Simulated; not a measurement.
# What PBE and CCSD(T) cost for Li8H8

Li8H8 has 16 atoms, and is taken here as neutral and with spin multiplicity 1. A run at the CCSD(T)/def2-TZVP level (160 basis functions) needed 33 s, on 4 threads of an Arm Neoverse V2, building on an earlier run. Every run below took under a minute.

Neighbour distances: Li–Li 2.49 to 3.15 Å, Li–H 1.78 to 1.87 Å. Single points, run with an electronic-structure code. Settings: no search from other starts. Hardware for each run: 4 threads of an Arm Neoverse V2.

| Method | Basis | Energy (hartree) | Correlation energy (hartree) | HOMO–LUMO gap (eV) | Wall time | Notes |
| --- | --- | --- | --- | --- | --- | --- |
| LDA | def2-TZVP (160 functions) | −63.90539 | – | 3.91 | 0.95 s | started from an earlier run |
| PBE-D4 | def2-TZVP (160 functions) | −64.90476 | – | 4.00 | 1.5 s | started from an earlier run |
| r²SCAN-D4 | def2-TZVP (160 functions) | −65.06637 | – | 4.72 | 3.0 s | started from an earlier run |
| HF | 6-31G (88 functions) | −64.34120 | – | 10.33 | 0.45 s |  |
| B3LYP-D4 | def2-TZVP (160 functions) | −65.23024 | – | 5.44 | 1.6 s | started from an earlier run |
| r²SCAN0-D4 | def2-TZVP (160 functions) | −65.06559 | – | 6.20 | 3.0 s | started from an earlier run |
| ωB97M-V | def2-TZVP (160 functions) | −65.02011 | – | 8.87 | 7.0 s | started from an earlier run |
| PBE-QIDH | def2-TZVP (160 functions) | −64.95704 | – | – | 2.5 s | no frozen orbitals; started from an earlier run |
| RPA@PBE | def2-TZVP (160 functions) | −65.33261 | −0.98630 | – | 3.2 s | no frozen orbitals; started from an earlier run |
| CCSD(T) | def2-TZVP (160 functions) | −64.91192 | −0.53211 | – | 33 s | no frozen orbitals; started from an earlier run |

No ratio to PBE-D4/def2-TZVP is drawn for the higher levels, because of a start from an earlier run.

The CCSD(T)/def2-TZVP run was launched with `dft run in.yaml --threads 4 --pin off --events-out ev --progress --plain --max-ram 3916MiB`.

Times are wall-clock times, each measured once on a host shared with other jobs, which makes it rough. The times of the program are those of a development build of December 2026. Results belong to these settings; their convergence is not shown here.
